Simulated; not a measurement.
# How long does r²SCAN take for YAu2Sn?

The system is a crystal of composition YAu2Sn. A relaxation of cell and atoms at the r²SCAN level (4 atoms, 12×12×12 k mesh) needed 59 s, on 1 thread of an Intel Xeon Platinum 8488C (Sapphire Rapids).

Starting cell: 4 atoms, space group Fm-3m, edges of 4.946 Å, angles of 60°, 21.39 Å³ per atom. Relaxations of cell and atoms, run with an electronic-structure code. Settings: a 12×12×12 k mesh; no spin polarisation.

| Method | Basis | Relaxed volume (Å³/atom) | Gap (eV) | Wall time | Hardware |
| --- | --- | --- | --- | --- | --- |
| PBE | PAW, 420 eV | 21.94 | none | 52 s | 1 thread, Arm Neoverse V2 |
| r²SCAN | PAW, 500 eV | 21.43 | none | 59 s | 1 thread, Intel Xeon Platinum 8488C (Sapphire Rapids) |

No cost ratio is given, since the runs differ in hardware and settings.

The r²SCAN run was launched with `dft run input.yaml --threads 1 --pin off --max-ram 2560MiB --backend cpu --events-out ev --progress --plain --runs-dir out`.

Times are wall-clock times, each measured once on a host shared with other jobs, which makes it rough. The program was a development build of December 2026, and later builds may differ in speed. The results hold for the settings shown, and need not be converged.
